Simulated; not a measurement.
# How long does CCSD(T) take for C5H10O?

C5H10O (SMILES CC1COC1C) has 16 atoms, and is taken here as neutral and with spin multiplicity 1. A run at the CCSD(T)/def2-SVP level (134 basis functions) took 53 s, on 2 threads of an Intel Xeon at 2.5 GHz (Skylake/Cascade Lake). Every run below took under a minute.

Neighbour distances: C–O 1.42 to 1.43 Å, C–C 1.51 to 1.55 Å, C–H 1.10 to 1.11 Å. Single points, computed with an electronic-structure code. Each run used 2 threads of an Intel Xeon at 2.5 GHz (Skylake/Cascade Lake).
- MP2 (def2-TZVPP, 326 functions; 6 frozen orbitals): 30 s; energy −271.18419 hartree, correlation energy −1.09405 hartree
- CCSD(T) (def2-SVP, 134 functions; 6 frozen orbitals): 53 s; energy −270.76965 hartree, correlation energy −0.98277 hartree

No cost ratio is given, since the runs differ in settings.

Another geometry was used too. Neighbour distances: C–O 1.43 to 1.44 Å, C–C 1.52 to 1.55 Å, C–H 1.09 to 1.10 Å. Single point, computed with an electronic-structure code. Settings: def2-SVP (134 functions); no search from other starts. r²SCAN-D4 took 4.5 s on 2 threads of an Intel Xeon at 2.5 GHz (Skylake/Cascade Lake). Result: energy −271.37545 hartree, HOMO–LUMO gap 7.16 eV.

The CCSD(T)/def2-SVP run was launched with `dft run input.yaml --threads 2 --pin off --max-ram 5220MiB --events-out events.jsonl --progress --plain --runs-dir runs`.

Each time is the wall time of a single run on a host shared with other jobs, which makes it rough. The program was a development build of December 2026, and later builds may differ in speed. Unless noted, its times include a search for a lower state from other starts. The results hold for the settings shown, and need not be converged.
